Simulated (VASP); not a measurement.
What PBE and r²SCAN cost for Zn8S7

The system is a supercell of composition Zn8S7 with a charge of +1 per cell. A run at the r²SCAN level (15 atoms, 4×4×4 k mesh) needed 25 min in VASP, with 1 MPI rank on an Intel Xeon.

Starting cell: 15 atoms, edges of 6.305, 7.688 and 7.688 Å, angles of 120°, 90° and 90°, 21.52 Å³ per atom. Relaxation of the atoms, run with VASP 6.6.1. Further output: populations. Settings: plane waves to 520 eV with PAW (S, Zn); a 2×2×2 k mesh; spin-polarised. PBE took 25 min with 4 MPI ranks on an Intel Xeon 6975P-C (Granite Rapids). Result: no gap, net moment 0.50 μB.

Another structure of this composition: 15 atoms, edges of 7.705 Å, angles of 60°, 21.56 Å³ per atom. Single point with forces, stress and populations, run with VASP 6.6.1. Settings: plane waves to 440 eV with PAW (S, Zn); a 4×4×4 k mesh; spin-polarised. r²SCAN took 25 min with 1 MPI rank on an Intel Xeon. Result: no gap, largest force 0.761 eV/Å.

The forces show that the atoms are well away from equilibrium. The time of r²SCAN includes a first step with PBE, which took 7.6 min.

Each step of the r²SCAN run was launched with:
    mpirun -np 1 vasp_std > vasp.out

Each time is the wall time of a single run on a host shared with other jobs, which makes it rough. The 2×2×2 mesh is coarse, and a denser one would cost more. Results belong to these settings; their convergence is not shown here.
